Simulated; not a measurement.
# Timings for Y2Se3: PBE and r²SCAN

The system is a sheet of composition Y2Se3. A run at the r²SCAN level (5 atoms, 6×6×1 k mesh) took 4.7 min, on 1 thread of an Intel Xeon at 2.5 GHz (Skylake/Cascade Lake). Every run below took under five minutes.

Cell: 5 atoms, edges of 4.153, 4.153 and 37.238 Å, angles of 90°, 90° and 120°. Single points with forces, stress, bands on a path, DOS, Bader charges, populations and fields on a grid, computed with an electronic-structure code. Settings: a 6×6×1 k mesh; no spin polarisation. Each run used 1 thread of an Intel Xeon at 2.5 GHz (Skylake/Cascade Lake).

| Method | Basis | Gap (eV) | Largest force (eV/Å) | Wall time |
| --- | --- | --- | --- | --- |
| PBE | PAW, 420 eV | 2.11 | 0.000 | 3.2 min |
| r²SCAN | PAW, 500 eV | 2.50 | 0.127 | 4.7 min |

No ratio is drawn from the two times, since the runs differ in settings.

The r²SCAN run was launched with `dft run input.yaml --threads 1 --pin off --max-ram 2560MiB --backend cpu --events-out ev --progress --plain --runs-dir out`.

Times are wall-clock times, each measured once on a host shared with other jobs, which makes it rough. The program was a development build of December 2026, and later builds may differ in speed. Gaps are read on the k mesh, which can miss the band edges. The results hold for the settings shown, and need not be converged.
